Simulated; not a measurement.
# C2H5AlClF at 2 levels of theory: results, times and hardware

C2H5AlClF (SMILES [CH3][Al]([Cl])[CH2]F) has 10 atoms, and is taken here as neutral and with spin multiplicity 1. A run at the CCSD(T)/def2-SVP level (103 basis functions) needed 6.6 s, on 2 threads of an Intel Xeon Platinum 8488C (Sapphire Rapids). Every run below took under ten seconds.

Neighbour distances: Al–Cl 2.12 Å, Al–C 1.94 to 1.98 Å, C–F 1.40 Å, C–H 1.10 to 1.11 Å. Single points, computed with an electronic-structure code. Hardware for each run: 2 threads of an Intel Xeon Platinum 8488C (Sapphire Rapids).
- MP2 (def2-TZVPP, 247 functions; 13 frozen orbitals): 6.0 s; energy −880.52957 hartree, correlation energy −0.85930 hartree
- CCSD(T) (def2-SVP, 103 functions; 13 frozen orbitals): 6.6 s; energy −879.93688 hartree, correlation energy −0.72339 hartree

No cost ratio is given, since the runs differ in settings.

The CCSD(T)/def2-SVP run was launched with `dft run input.yaml --threads 2 --pin off --max-ram 5220MiB --events-out events.jsonl --progress --plain --runs-dir runs`.

Each time is the wall time of a single run on a host shared with other jobs, which makes it rough. The program was a development build of December 2026, and later builds may differ in speed. Unless noted, its times include a search for a lower state from other starts. Results belong to these settings; their convergence is not shown here.
